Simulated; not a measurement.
# How long does RPA@PBE take for CoPH3Cl5?

CoPH3Cl5 has 10 atoms, and is taken here with a charge of −2 and with spin multiplicity 1. A run at the RPA@PBE/def2-TZVPD level (348 basis functions) took 41 s, on 4 threads of an Arm Neoverse N1, building on an earlier run. Every run below took under five minutes.

Neighbour distances: Co–Cl 2.29 to 2.33 Å, Co–P 2.19 Å, P–H 1.41 to 1.42 Å. Single points, computed with an electronic-structure code. Settings: no search from other starts; started from an earlier run. Hardware for each run: 4 threads of an Arm Neoverse N1.

| Method | Basis | Energy (hartree) | Correlation energy (hartree) | HOMO–LUMO gap (eV) | Wall time | Notes |
| --- | --- | --- | --- | --- | --- | --- |
| BLYP-D4 | def2-TZVPD (348 functions) | −4027.37955 | – | 1.41 | 16 s |  |
| PBE-D4 | def2-TZVPD (348 functions) | −4025.97210 | – | 1.30 | 14 s |  |
| r²SCAN-D4 | def2-TZVPD (348 functions) | −4027.09789 | – | 1.90 | 34 s |  |
| HF | STO-3G (75 functions) | −3977.93834 | – | 17.26 | 1.6 s |  |
| PBE0-D4 | def2-TZVPD (348 functions) | −4026.14177 | – | 4.18 | 56 s | also forces |
| r²SCANh-D4 | def2-TZVPD (348 functions) | −4027.05328 | – | 3.02 | 53 s |  |
| ωB97X-V | def2-TZVPD (348 functions) | −4026.70053 | – | 8.41 | 99 s |  |
| B2PLYP | def2-TZVPD (348 functions) | −4026.26734 | – | – | 77 s | 35 frozen orbitals |
| MP2 | def2-TZVPD (348 functions) | −4023.28284 | −1.76038 | – | 56 s | 35 frozen orbitals |
| RPA@PBE | def2-TZVPD (348 functions) | −4024.16246 | −2.88714 | – | 41 s | 35 frozen orbitals |

No ratio to PBE-D4/def2-TZVPD is drawn for the higher levels, because of different settings or a start from an earlier run. The highest filled level lies above zero in at least one run, where the extra charge is then held only by the finite basis.

The RPA@PBE/def2-TZVPD run was launched with `dft run in.yaml --threads 4 --pin off --events-out ev --progress --plain --max-ram 8704MiB`.

Times are wall-clock times, each measured once on a shared host, where other jobs can slow it. The times of the program are those of a development build of December 2026. Results belong to these settings; their convergence is not shown here.
